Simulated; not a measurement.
C2H10N at 11 levels of theory: results, times and hardware

C2H10N (SMILES CC.[NH4+]) has 13 atoms, and is taken here with a charge of +1 and with spin multiplicity 1. A run at the CCSD(T)/def2-TZVPPD level (281 basis functions) needed 2.4 min, on 4 threads of an Arm Neoverse V1. Every run below took under five minutes.

Neighbour distances: C–C 1.52 Å, N–H 1.02 to 1.04 Å, C–H 1.09 to 1.10 Å. No bond of normal length joins NH4 and C2H6, which come within 1.90 Å. Single points, computed with an electronic-structure code. Each run used 4 threads of an Arm Neoverse V1.

Method     Basis                        Energy (hartree)  Correlation energy (hartree)  HOMO–LUMO gap (eV)  Wall time  Notes
BLYP-D4    def2-TZVPPD (281 functions)  −136.71669        –                             –                   3.3 s
PBE-D4     def2-TZVPPD (281 functions)  −136.59661        –                             –                   3.2 s
B97M-V     def2-TZVPPD (281 functions)  −136.77783        –                             –                   9.5 s
r²SCAN-D4  def2-TZVPPD (281 functions)  −136.70109        –                             –                   4.6 s
HF         STO-3G (25 functions)        −134.17347        –                             –                   0.10 s
B3LYP-D4   def2-TZVPPD (281 functions)  −136.80845        –                             –                   3.8 s
HSE06-D4   def2-TZVPPD (281 functions)  −136.61348        –                             –                   5.5 s
PBE0-D4    def2-TZVPPD (281 functions)  −136.62252        –                             8.38                3.8 s
B2PLYP     def2-TZVPPD (281 functions)  −136.65791        –                             –                   11 s       3 frozen orbitals
MP2        def2-QZVPPD (519 functions)  −136.48035        −0.64185                      –                   40 s       3 frozen orbitals
CCSD(T)    def2-TZVPPD (281 functions)  −136.50393        −0.67203                      –                   2.4 min    3 frozen orbitals

At the same numerical settings on the same kind of machine, PBE0-D4/def2-TZVPPD took about 1.2 times as long as PBE-D4/def2-TZVPPD, B2PLYP/def2-TZVPPD about 3.5 times and CCSD(T)/def2-TZVPPD about 45 times. No ratio to PBE-D4/def2-TZVPPD is drawn for MP2/def2-QZVPPD, since the runs differ in settings.

The CCSD(T)/def2-TZVPPD run was launched with:
    dft run in.yaml --threads 4 --pin off --events-out ev --progress --plain --max-ram 9574MiB

Times are wall-clock times, each measured once on a shared host, where other jobs can slow it. The program was a development build of December 2026, and later builds may differ in speed. Unless noted, its times include a search for a lower state from other starts. Results belong to these settings; their convergence is not shown here.
